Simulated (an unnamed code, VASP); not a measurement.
# Rb2SiTe3: results and run times by method

The system is a periodic cell of composition Rb2SiTe3. A relaxation of cell and atoms at the r²SCAN+rVV10 level (6 atoms, 4×4×6 k mesh) finished in 1.9 min in the unnamed code, on 2 threads of an AMD EPYC 7R13 (Zen 3).

Starting cell: 6 atoms, edges of 8.935, 8.935 and 3.780 Å, angles of 102.1°, 102.1° and 43.4°, 33.64 Å³ per atom. Relaxation of cell and atoms, computed with the unnamed code. Settings: plane waves to 500 eV with PAW; a 4×4×6 k mesh; no spin polarisation. r²SCAN+rVV10 took 1.9 min on 2 threads of an AMD EPYC 7R13 (Zen 3). Result: relaxed volume 34.32 Å³/atom, no gap.

The cell is the same as at the start above. Single point with forces and stress, computed with VASP 6.6.1. Settings: plane waves to 500 eV with PAW (Rb_sv, Si, Te); a 4×4×4 k mesh; no spin polarisation; PBEsol. Result: no gap, pressure 0.1 GPa, largest force 0.030 eV/Å.

The r²SCAN+rVV10 run was launched with `dft run input.yaml --threads 2 --pin off --max-ram 20275MiB --backend cpu --events-out ev --progress --plain --runs-dir out`.

Times are wall-clock times, each measured once on a shared host, where other jobs can slow it. The unnamed code was a development build of December 2026, and later builds may differ in speed. Results belong to these settings; their convergence is not shown here.
